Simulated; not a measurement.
# Si52As: results and run times by method

The system is a supercell of composition Si52As with a charge of −2 per cell. A run at the HSE06 level (53 atoms, 1×1×1 shifted k mesh) took 3.0 min, on 8 threads of an Intel Xeon Platinum 8375C (Ice Lake), building on an earlier run. Every run below took under five minutes.

Cell: 53 atoms, edges of 11.603 Å, angles of 60°, 20.84 Å³ per atom. Single points with forces, computed with an electronic-structure code. Settings: spin-polarised; total moment held. Each run used 8 threads of an Intel Xeon Platinum 8375C (Ice Lake).

| Method | Basis | k mesh | Gap (eV) | Largest force (eV/Å) | Net moment (μB) | Wall time | Notes |
| --- | --- | --- | --- | --- | --- | --- | --- |
| r²SCAN | PAW (an earlier set), 500 eV | 2×2×2 shifted | none | 0.367 | 1.00 | 80 s |  |
| HSE06 | PAW (an earlier set), 420 eV | 1×1×1 shifted | – | 0.763 | – | 3.0 min | started from an earlier run; also populations, field gradients and analysis of states |

No cost ratio is given, since the runs differ in settings. At one k point in this cell, the results of HSE06 may be off.

The HSE06 run was launched with `dft run input.yaml --threads 8 --pin off --max-ram 18841MiB --backend cpu --events-out ev --progress --plain --runs-dir out`.

Times are wall-clock times, each measured once on a host shared with other jobs, which makes it rough. The times of the program are those of a development build of December 2026. With spin, its times can include a search for a lower state. The results hold for the settings shown, and need not be converged.
